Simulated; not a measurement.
# The cost of calculations on C4H6O3Se

C4H6O3Se (SMILES CC(=O)OC(=O)C[SeH]) has 14 atoms, and is taken here as neutral and with spin multiplicity 1. A run at the CCSD(T)/def2-SVP level (160 basis functions) needed 93 s, on 4 threads of an Arm Neoverse V1. Every run below took under five minutes.

Neighbour distances include: C–Se 1.98 Å, C–O 1.19 to 1.39 Å, C–C 1.50 Å, Se–H 1.48 Å. Single points, computed with an electronic-structure code. Each run used 4 threads of an Arm Neoverse V1.

| Method | Basis | Energy (hartree) | Correlation energy (hartree) | Wall time | Notes |
| --- | --- | --- | --- | --- | --- |
| MP2 | def2-TZVPP (349 functions) | −2781.17934 | −1.60993 | 14 s | 16 frozen orbitals |
| CCSD(T) | def2-SVP (160 functions) | −2780.22067 | −1.39590 | 93 s | 16 frozen orbitals |

No ratio is drawn from the two times, since the runs differ in settings.

Another geometry was used too. Neighbour distances include: C–Se 1.97 Å, C–O 1.19 to 1.39 Å, C–C 1.50 to 1.51 Å, Se–H 1.45 Å. Single point, run with an electronic-structure code. Settings: def2-SVP (160 functions); no search from other starts. r²SCAN-D4 took 3.3 s on 4 threads of an Arm Neoverse V1. Result: energy −2782.48938 hartree.

The CCSD(T)/def2-SVP run was launched with `dft run input.yaml --threads 4 --pin off --max-ram 7830MiB --events-out events.jsonl --progress --plain --runs-dir runs`.

Each time is the wall time of a single run on a host shared with other jobs, which makes it rough. The program was a development build of December 2026, and later builds may differ in speed. Unless noted, its times include a search for a lower state from other starts. Results belong to these settings; their convergence is not shown here.
